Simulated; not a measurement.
# Al2H4O at 6 levels of theory: results, times and hardware

Al2H4O has 7 atoms, and is taken here as neutral and with spin multiplicity 1. A run at the CCSD(T)/def2-TZVPP level (171 basis functions) needed 17 s, on 2 threads of an Arm Neoverse V1.

Neighbour distances: Al–Al 2.50 Å, Al–O 1.84 to 1.91 Å, Al–H 1.59 to 1.60 Å, O–H 0.96 Å. Single points, computed with an electronic-structure code. Settings: def2-TZVPP (171 functions). Each run used 2 threads of an Arm Neoverse V1.
- PBE-D4: 1.6 s; energy −562.20179 hartree
- r²SCAN-D4: 3.3 s; energy −562.46656 hartree
- B3LYP-D4: 2.3 s; energy −562.61909 hartree
- PBE0-D4: 2.2 s; energy −562.24884 hartree, HOMO–LUMO gap 4.63 eV
- ωB97M-V: 8.0 s; energy −562.49419 hartree
- CCSD(T) (11 frozen orbitals): 17 s; energy −561.55622 hartree, correlation energy −0.45401 hartree

On like hardware and at like settings, r²SCAN-D4 took about 2.1 times as long as PBE-D4, ωB97M-V about 5.2 times and CCSD(T) about 11 times.

The CCSD(T) run was launched with `dft run in.yaml --threads 2 --pin off --events-out ev --progress --plain --max-ram 4352MiB`.

Each time is the wall time of a single run on a shared host, where other jobs can slow it. The program was a development build of December 2026, and later builds may differ in speed. Unless noted, its times include a search for a lower state from other starts. The results hold for the settings shown, and need not be converged.
